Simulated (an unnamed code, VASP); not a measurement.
Ni8Si20 at 2 levels of theory: results, times and hardware

The system is an interface cell of composition Ni8Si20. A relaxation of the atoms and part of the cell at the r²SCAN level (28 atoms, 7×7×2 k mesh) needed 59 min in the unnamed code, on 8 threads of an Arm Neoverse N1.

Cell: 28 atoms, edges of 5.470, 5.470 and 15.432 Å, angles of 90°. Single point with forces, stress and fields on a grid, run with VASP 6.6.1. Settings: plane waves to 520 eV with PAW (Ni, Si); a 7×7×2 k mesh; no spin polarisation; PBE. Result: no gap, largest force 0.023 eV/Å.

Another structure of this composition, at the start: 28 atoms, edges of 5.444, 5.444 and 16.182 Å, angles of 90°. Relaxation of the atoms and part of the cell, computed with the unnamed code. Further output: populations. Settings: plane waves to 500 eV with PAW; a 7×7×2 k mesh; no spin polarisation. r²SCAN took 59 min on 8 threads of an Arm Neoverse N1. Result: no gap.

The r²SCAN run was launched with:
    dft run input.yaml --threads 8 --pin off --max-ram 20480MiB --backend cpu --events-out ev --progress --plain --runs-dir out

Each time is the wall time of a single run on a host shared with other jobs, which makes it rough. The unnamed code was a development build of December 2026, and later builds may differ in speed. Results belong to these settings; their convergence is not shown here.
